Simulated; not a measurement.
Timings for C14H20: PBE, PBE0 and more

C14H20 has 34 atoms, and is taken here with a charge of −1 and with spin multiplicity 2. A run at the PBE0-D4/def2-TZVP level (554 basis functions) needed 26 s, on one NVIDIA H100 GPU and 2 threads of an AMD EPYC 7R13 (Zen 3). Every run below took under a minute.

Neighbour distances: C–C 1.54 to 1.55 Å, C–H 1.11 Å. Single points, run with an electronic-structure code. Settings: def2-TZVP (554 functions); unrestricted; no search from other starts; density fitting. Each one ran with one NVIDIA H100 GPU and 2 threads of an AMD EPYC 7R13 (Zen 3).

Method        Energy (hartree)  Wall time  Notes
PBE-D4        −545.00859        15 s       started from an earlier run
CAM-B3LYP-D4  −545.40883        20 s       started from an earlier run
PBE0-D4       −545.08866        26 s

No ratio to PBE-D4 is drawn for CAM-B3LYP-D4 or PBE0-D4, because of different settings or a start from an earlier run. The highest filled level lies above zero in at least one run, where the extra charge is then held only by the finite basis. A busy host probably lengthened the runs of PBE-D4, CAM-B3LYP-D4 and PBE0-D4.

The PBE0-D4 run was launched with:
    dft run in.yaml --threads 2 --pin off --events-out ev --progress --plain --max-ram 32768MiB --backend cuda --devices 0, --max-vram 18GiB

Times are wall-clock times, each measured once on a host shared with other jobs, which makes it rough. Other jobs may have used the GPU too. The times of the program are those of a development build of December 2026. Results belong to these settings; their convergence is not shown here.
